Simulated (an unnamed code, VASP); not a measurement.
# What r²SCAN cost for NaTl

The system is a crystal of composition NaTl. A relaxation of cell and atoms at the r²SCAN level (2 atoms, 18×18×18 k mesh) needed 4.4 min in the unnamed code, on 1 thread of an Arm Neoverse V2.

Starting cell: 2 atoms, space group R-3m, edges of 5.896 Å, angles of 34.3°, 29.08 Å³ per atom. Relaxation of cell and atoms, computed with the unnamed code. Settings: plane waves to 500 eV with PAW; an 18×18×18 k mesh; no spin polarisation. r²SCAN took 4.4 min on 1 thread of an Arm Neoverse V2. Result: relaxed volume 28.50 Å³/atom, no gap.

Another cell: 2 atoms, space group R-3m, edges of 4.415 Å, angles of 63.2°, 32.56 Å³ per atom. Single point with forces and stress, computed with VASP 6.6.1. Settings: plane waves to 500 eV with PAW (Na_pv, Tl_d); a 5×5×5 k mesh; no spin polarisation; PBE. Result: no gap, pressure 0.3 GPa.

A busy host probably lengthened the run of PBE.

The r²SCAN run was launched with `dft run input.yaml --threads 1 --pin off --max-ram 2560MiB --backend cpu --events-out ev --progress --plain --runs-dir out`.

Times are wall-clock times, each measured once on a host shared with other jobs, which makes it rough. The times of the unnamed code are those of a development build of December 2026. Results belong to these settings; their convergence is not shown here.
